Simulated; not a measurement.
# CH6InNO: results and run times by method

CH6InNO (SMILES NC[O][InH2]) has 10 atoms, and is taken here as neutral and with spin multiplicity 1. A run at the CCSD(T)/def2-TZVPP level (227 basis functions) needed 2.6 min, on 4 threads of an Arm Neoverse V1. Every run below took under five minutes.

Neighbour distances include: In–O 1.99 Å, C–O 1.41 Å, C–N 1.43 Å, In–H 1.70 to 1.71 Å. Single points, run with an electronic-structure code. Settings: core potential. Each run used 4 threads of an Arm Neoverse V1.

| Method | Basis | Energy (hartree) | Correlation energy (hartree) | HOMO–LUMO gap (eV) | Dipole (D) | Wall time | Notes |
| --- | --- | --- | --- | --- | --- | --- | --- |
| PBE-D4 | def2-TZVPP (227 functions) | −361.68436 | – | 3.28 | 1.64 | 2.3 s | also forces |
| r²SCAN-D4 | def2-TZVPP (227 functions) | −361.85953 | – | 3.81 | 1.82 | 4.3 s | also forces |
| PBE0-D4 | def2-TZVPP (227 functions) | −361.68966 | – | 5.35 | – | 2.6 s |  |
| ωB97M-V | def2-TZVPP (227 functions) | −361.75506 | – | 9.15 | 2.13 | 11 s | also forces |
| ωB97X-V | def2-TZVPP (227 functions) | −361.80570 | – | 9.52 | – | 7.5 s |  |
| B2PLYP | def2-TZVPP (227 functions) | −361.53404 | – | – | – | 5.5 s | 7 frozen orbitals |
| MP2 | def2-QZVPP (433 functions) | −361.10070 | −1.15726 | – | – | 19 s | 7 frozen orbitals |
| CCSD(T) | def2-TZVPP (227 functions) | −360.91095 | −0.97769 | – | – | 2.6 min | 7 frozen orbitals |

With matching settings and hardware, r²SCAN-D4/def2-TZVPP took about 1.8 times as long as PBE-D4/def2-TZVPP, and ωB97M-V/def2-TZVPP about 4.5 times. No ratio to PBE-D4/def2-TZVPP is drawn for the other higher levels, since the runs differ in settings.

The CCSD(T)/def2-TZVPP run was launched with `dft run in.yaml --threads 4 --pin off --events-out ev --progress --plain --max-ram 10444MiB`.

Each time is the wall time of a single run on a host shared with other jobs, which makes it rough. The times of the program are those of a development build of December 2026. Unless noted, its times include a search for a lower state from other starts. The results hold for the settings shown, and need not be converged.
